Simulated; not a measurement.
# The cost of calculations on K2AlH2OF5

The system is a periodic cell of composition K2AlH2OF5. A run at the r²SCAN level (22 atoms, 4×4×3 k mesh) needed 51 s, on 1 thread of an Intel Xeon Platinum 8375C (Ice Lake). Every run below took under a minute.

Cell: 22 atoms, space group Cmcm, edges of 6.215, 6.215 and 7.609 Å, angles of 90°, 90° and 81.4°, 13.21 Å³ per atom. Single points with forces, stress, populations and field gradients, run with an electronic-structure code. Settings: a 4×4×3 k mesh; no spin polarisation. Hardware for each run: 1 thread of an Intel Xeon Platinum 8375C (Ice Lake).
- LDA (plane waves to 420 eV with PAW; also fields on a grid): 29 s; gap 5.63 eV, pressure −5.5 GPa, largest force 0.449 eV/Å
- PBE (plane waves to 420 eV with PAW): 27 s; gap 6.02 eV, pressure 0.1 GPa, largest force 0.110 eV/Å
- r²SCAN (plane waves to 500 eV with PAW): 51 s; gap 6.78 eV, pressure −3.3 GPa, largest force 0.617 eV/Å

No ratio to PBE is drawn for r²SCAN, since the runs differ in settings.

The r²SCAN run was launched with `dft run input.yaml --threads 1 --pin off --max-ram 2560MiB --backend cpu --events-out ev --progress --plain --runs-dir out`.

Each time is the wall time of a single run on a host shared with other jobs, which makes it rough. The program was a development build of December 2026, and later builds may differ in speed. Gaps are read on the k mesh, which can miss the band edges. The results hold for the settings shown, and need not be converged.
